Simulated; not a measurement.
# Ga10As10H30: results and run times by method

Ga10As10H30 has 50 atoms, and is taken here with a charge of +1 and with spin multiplicity 2. A run at the PBE0-D4/def2-TZVP level (1140 basis functions) took 54 s, on one NVIDIA H100 GPU and 11 threads of an AMD EPYC 7R13 (Zen 3). Every run below took under a minute.

Neighbour distances: Ga–As 2.46 to 2.55 Å, As–H 1.53 Å, Ga–H 1.57 to 1.58 Å. Single points, run with an electronic-structure code. Settings: def2-TZVP (1140 functions); unrestricted; no search from other starts; density fitting. Each run used one NVIDIA H100 GPU and 11 threads of an AMD EPYC 7R13 (Zen 3).

| Method | Energy (hartree) | Wall time | Notes |
| --- | --- | --- | --- |
| PBE-D4 | −41619.28469 | 18 s | started from an earlier run |
| B97M-V | −41617.69888 | 29 s | started from an earlier run |
| PBE0-D4 | −41620.35317 | 54 s |  |

No ratio to PBE-D4 is drawn for B97M-V or PBE0-D4, because of different settings or a start from an earlier run.

The PBE0-D4 run was launched with `dft run in.yaml --threads 11 --pin off --events-out ev --progress --plain --max-ram 110592MiB --backend cuda --devices 0, --max-vram 75GiB`.

Each time is the wall time of a single run on a shared host, where other jobs can slow it. The program was a development build of December 2026, and later builds may differ in speed. The results hold for the settings shown, and need not be converged.
